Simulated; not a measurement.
CHAlNaSi at 2 levels of theory: results, times and hardware

CHAlNaSi has 5 atoms, and is taken here with a charge of +1 and with spin multiplicity 1. A run at the r²SCAN-D4/def2-SVP level (70 basis functions) needed 4.5 s, on 1 thread of an AMD EPYC (Zen 3). Every run below took under ten seconds.

Neighbour distances include: Na–Si 3.16 Å, Na–Al 2.92 Å, Si–C 1.78 Å, Al–C 1.94 Å. Single points, computed with an electronic-structure code. Hardware for each run: 1 thread of an AMD EPYC (Zen 3).

Method     Basis                    Energy (hartree)  Wall time  Notes
r²SCAN-D4  def2-SVP (70 functions)  −732.27120        4.5 s      no search from other starts
HF         STO-3G (33 functions)    −722.26945        0.70 s

No ratio is drawn from the two times, since the runs differ in settings.

The r²SCAN-D4/def2-SVP run was launched with:
    dft run input.yaml --threads 1 --pin off --max-ram 2610MiB --events-out events.jsonl --progress --plain --runs-dir runs

Each time is the wall time of a single run on a host shared with other jobs, which makes it rough. The program was a development build of December 2026, and later builds may differ in speed. Unless noted, its times include a search for a lower state from other starts. Results belong to these settings; their convergence is not shown here.
